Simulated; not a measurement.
# How long does CCSD(T) take for BSiNH6?

BSiNH6 has 9 atoms, and is taken here as neutral and with spin multiplicity 1. A run at the CCSD(T)/def2-TZVPP level (188 basis functions) needed 35 s, on 2 threads of an Arm Neoverse V2. Every run below took under a minute.

Neighbour distances include: Si–N 1.87 Å, B–Si 1.97 Å, B–N 1.60 Å, Si–H 1.49 Å. Single points, run with an electronic-structure code. Settings: def2-TZVPP (188 functions). Each one ran with 2 threads of an Arm Neoverse V2.

| Method | Energy (hartree) | Correlation energy (hartree) | HOMO–LUMO gap (eV) | Wall time | Notes |
| --- | --- | --- | --- | --- | --- |
| PBE-D4 | −372.47432 | – | – | 1.8 s |  |
| r²SCAN-D4 | −372.66042 | – | – | 3.7 s |  |
| B3LYP-D4 | −372.77822 | – | – | 3.2 s |  |
| PBE0-D4 | −372.51585 | – | 6.14 | 3.0 s |  |
| ωB97M-V | −372.66603 | – | – | 8.0 s |  |
| CCSD(T) | −372.10907 | −0.52499 | – | 35 s | 7 frozen orbitals |

At the same numerical settings on the same kind of machine, r²SCAN-D4 took about 2.1 times as long as PBE-D4, ωB97M-V about 4.6 times and CCSD(T) about 20 times.

The CCSD(T) run was launched with `dft run in.yaml --threads 2 --pin off --events-out ev --progress --plain --max-ram 4352MiB`.

Each time is the wall time of a single run on a shared host, where other jobs can slow it. The times of the program are those of a development build of December 2026. Unless noted, its times include a search for a lower state from other starts. Results belong to these settings; their convergence is not shown here.
